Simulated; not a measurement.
# BaO: results and run times by method

The system is a periodic cell of composition BaO. A run at the HSE06 level (216 atoms, 1×1×1 k mesh) took 14 min, on one NVIDIA GB300 GPU and 8 threads of an Arm Neoverse V2.

Cell: 216 atoms, space group Fm-3m, edges of 16.463 Å, angles of 90°, 20.66 Å³ per atom. Single points with forces, populations and analysis of states, run with an electronic-structure code. Settings: a 1×1×1 k mesh; no spin polarisation. Hardware for each run: one NVIDIA GB300 GPU and 8 threads of an Arm Neoverse V2.

| Method | Basis | Gap (eV) | Wall time |
| --- | --- | --- | --- |
| r²SCAN | PAW, 500 eV | 2.26 | 28 s |
| HSE06 | PAW, 420 eV | 3.21 | 14 min |

No ratio is drawn from the two times, since the runs differ in settings.

Times are wall-clock times, each measured once on a shared host, where other jobs can slow it. Other jobs may have used the GPU too. The program was a development build of December 2026, and later builds may differ in speed. Gaps are read on the k mesh, which can miss the band edges. Results belong to these settings; their convergence is not shown here.
